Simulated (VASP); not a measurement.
# PaIn2 at 2 levels of theory: results, times and hardware

The system is a crystal of composition PaIn2. A run at the HSE06 level (3 atoms, 3×3×3 k mesh) took 21 min in VASP, with 1 MPI rank on an Intel Xeon Platinum 8488C (Sapphire Rapids).

Cell: 3 atoms, space group P6/mmm, edges of 4.589, 4.589 and 4.451 Å, angles of 90°, 90° and 120°, 27.06 Å³ per atom. Single point with forces, stress and fields on a grid, run with VASP 6.6.1. Settings: plane waves to 400 eV with PAW (In_d, Pa); a 3×3×3 k mesh; no spin polarisation. HSE06 took 21 min with 1 MPI rank on an Intel Xeon Platinum 8488C (Sapphire Rapids). Result: no gap, pressure −3.0 GPa.

The time of HSE06 includes a first step with PBE, which took 11 s. A busy host probably lengthened the run of HSE06.

Another cell: 3 atoms, space group P6/mmm, edges of 5.235, 5.235 and 3.157 Å, angles of 90°, 90° and 120°, 24.98 Å³ per atom. Single point with forces, stress and populations, computed with VASP 6.6.1. Settings: plane waves to 500 eV with PAW (In_d, Pa); an 8×8×12 k mesh; spin-polarised. PBE took 5.8 min with 1 MPI rank on an AMD EPYC (Zen 3). Result: no gap, pressure 0.0 GPa, net moment 1.28 μB.

Each step of the HSE06 run was launched with `mpirun -np 1 vasp_std > vasp.out`.

Times are wall-clock times, each measured once on a shared host, where other jobs can slow it. The 3×3×3 mesh is coarse, and a denser one would cost more. Results belong to these settings; their convergence is not shown here.
